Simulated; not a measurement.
# C4H5FN2Si at 3 levels of theory: results, times and hardware

C4H5FN2Si (SMILES Fc1ncncc1[SiH3]) has 13 atoms, and is taken here as neutral and with spin multiplicity 1. A run at the CCSD(T)/def2-SVP level (141 basis functions) needed 32 s, on 2 threads of an Intel Xeon Platinum 8488C (Sapphire Rapids). Every run below took under a minute.

Neighbour distances include: Si–C 1.88 Å, C–F 1.32 Å, C–N 1.31 to 1.33 Å, C–C 1.40 Å. Single points, run with an electronic-structure code. Each run used 2 threads of an Intel Xeon Platinum 8488C (Sapphire Rapids).

| Method | Basis | Energy (hartree) | Correlation energy (hartree) | Wall time | Notes |
| --- | --- | --- | --- | --- | --- |
| MP2 | def2-TZVPP (329 functions) | −653.17462 | −1.37130 | 15 s | 12 frozen orbitals |
| CCSD(T) | def2-SVP (141 functions) | −652.46932 | −1.19018 | 32 s | 12 frozen orbitals |

No cost ratio is given, since the runs differ in settings.

Another geometry was used too. Neighbour distances include: Si–C 1.89 Å, C–F 1.34 Å, C–N 1.31 to 1.33 Å, C–C 1.39 Å. Single point, computed with an electronic-structure code. Settings: def2-SVP (141 functions); no search from other starts. r²SCAN-D4 took 2.5 s on 2 threads of an Intel Xeon Platinum 8488C (Sapphire Rapids). Result: energy −653.68546 hartree, HOMO–LUMO gap 4.33 eV.

The CCSD(T)/def2-SVP run was launched with `dft run input.yaml --threads 2 --pin off --max-ram 5220MiB --events-out events.jsonl --progress --plain --runs-dir runs`.

Each time is the wall time of a single run on a shared host, where other jobs can slow it. The times of the program are those of a development build of December 2026. Unless noted, its times include a search for a lower state from other starts. The results hold for the settings shown, and need not be converged.
